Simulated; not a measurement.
# Timings for LuBi2O4I: PBE, r²SCAN and more

The system is a crystal of composition LuBi2O4I. A run at the r²SCAN level (8 atoms, 7×7×3 k mesh) finished in 1.9 min, on 1 thread of an Arm Neoverse V1, building on an earlier run. Every run below took under five minutes.

Starting cell: 8 atoms, space group P4/mmm, edges of 3.885, 3.885 and 9.578 Å, angles of 90°, 18.07 Å³ per atom. Relaxations of cell and atoms, run with an electronic-structure code. Further output: fields on a grid. Settings: plane waves to 420 eV with PAW; a 6×6×4 k mesh; no spin polarisation.

| Method | Relaxed volume (Å³/atom) | Gap (eV) | Wall time | Hardware |
| --- | --- | --- | --- | --- |
| PBE | 18.67 | 1.38 | 62 s | 8 threads, Arm Neoverse N1 |
| PBEsol | 17.71 | 1.49 | 28 s | 8 threads, Arm Neoverse V1 |

No ratio is drawn from the two times, since the runs differ in hardware.

Another cell: 8 atoms, space group P4/mmm, edges of 3.866, 3.866 and 9.531 Å, angles of 90°, 17.81 Å³ per atom. Single point with forces, stress, bands on a path, DOS, Bader charges, populations and fields on a grid, run with an electronic-structure code. Settings: plane waves to 500 eV with PAW; a 7×7×3 k mesh; no spin polarisation; started from an earlier run. r²SCAN took 1.9 min on 1 thread of an Arm Neoverse V1. Result: gap 2.05 eV, pressure 1.0 GPa, largest force 0.257 eV/Å.

The r²SCAN run was launched with `dft run input.yaml --threads 1 --pin off --max-ram 2560MiB --backend cpu --events-out ev --progress --plain --runs-dir out`.

Times are wall-clock times, each measured once on a host shared with other jobs, which makes it rough. The program was a development build of December 2026, and later builds may differ in speed. Gaps are read on the k mesh, which can miss the band edges. The results hold for the settings shown, and need not be converged.
